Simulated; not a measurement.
Pt2B at 2 levels of theory: results, times and hardware

The system is a crystal of composition Pt2B. A run at the r²SCAN level (12 atoms, 8×6×6 k mesh) took 76 s, on 1 thread of an Intel Xeon Platinum 8488C (Sapphire Rapids).

Cell: 12 atoms, space group Pbcn, edges of 4.354, 6.467 and 5.671 Å, angles of 90°, 13.31 Å³ per atom. Single points with forces and stress, computed with an electronic-structure code. Settings: an 8×6×6 k mesh; no spin polarisation. Each one ran with 1 thread of an Intel Xeon Platinum 8488C (Sapphire Rapids).

Method  Basis        Gap (eV)  Pressure (GPa)  Largest force (eV/Å)  Wall time  Notes
PBE     PAW, 420 eV  none      0.0             0.001                 3.2 min    also bands on a path, DOS and populations
r²SCAN  PAW, 500 eV  none      −4.0            0.065                 76 s

No ratio is drawn from the two times, since the runs differ in settings.

The r²SCAN run was launched with:
    dft run input.yaml --threads 1 --pin off --max-ram 2560MiB --backend cpu --events-out ev --progress --plain --runs-dir out

Times are wall-clock times, each measured once on a host shared with other jobs, which makes it rough. The times of the program are those of a development build of December 2026. Results belong to these settings; their convergence is not shown here.
